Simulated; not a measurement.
# C2H6GeOSi: results and run times by method

C2H6GeOSi (SMILES C#[C][GeH2][SiH2]O) has 11 atoms, and is taken here as neutral and with spin multiplicity 1. A run at the CCSD(T)/def2-SVP level (122 basis functions) finished in 18 s, on 2 threads of an Intel Xeon Platinum 8488C (Sapphire Rapids).

Neighbour distances include: Ge–Si 2.39 Å, Ge–C 1.91 Å, Si–O 1.67 Å, C–C 1.22 Å. Single points, run with an electronic-structure code. Hardware for each run: 2 threads of an Intel Xeon Platinum 8488C (Sapphire Rapids).

| Method | Basis | Energy (hartree) | Correlation energy (hartree) | Wall time | Notes |
| --- | --- | --- | --- | --- | --- |
| MP2 | def2-TZVPP (267 functions) | −2519.37659 | −0.92696 | 9.9 s | 17 frozen orbitals |
| CCSD(T) | def2-SVP (122 functions) | −2518.72384 | −0.83267 | 18 s | 17 frozen orbitals |

No ratio is drawn from the two times, since the runs differ in settings.

Another geometry was used too. Neighbour distances include: Ge–Si 2.34 Å, Ge–C 1.90 Å, Si–O 1.62 Å, C–C 1.20 Å. Single point, computed with an electronic-structure code. Settings: def2-SVP (122 functions); no search from other starts. r²SCAN-D4 took 2.0 s on 2 threads of an Intel Xeon Platinum 8488C (Sapphire Rapids). Result: energy −2520.90937 hartree, HOMO–LUMO gap 5.76 eV.

The CCSD(T)/def2-SVP run was launched with `dft run input.yaml --threads 2 --pin off --max-ram 5220MiB --events-out events.jsonl --progress --plain --runs-dir runs`.

Times are wall-clock times, each measured once on a shared host, where other jobs can slow it. The times of the program are those of a development build of December 2026. Unless noted, its times include a search for a lower state from other starts. The results hold for the settings shown, and need not be converged.
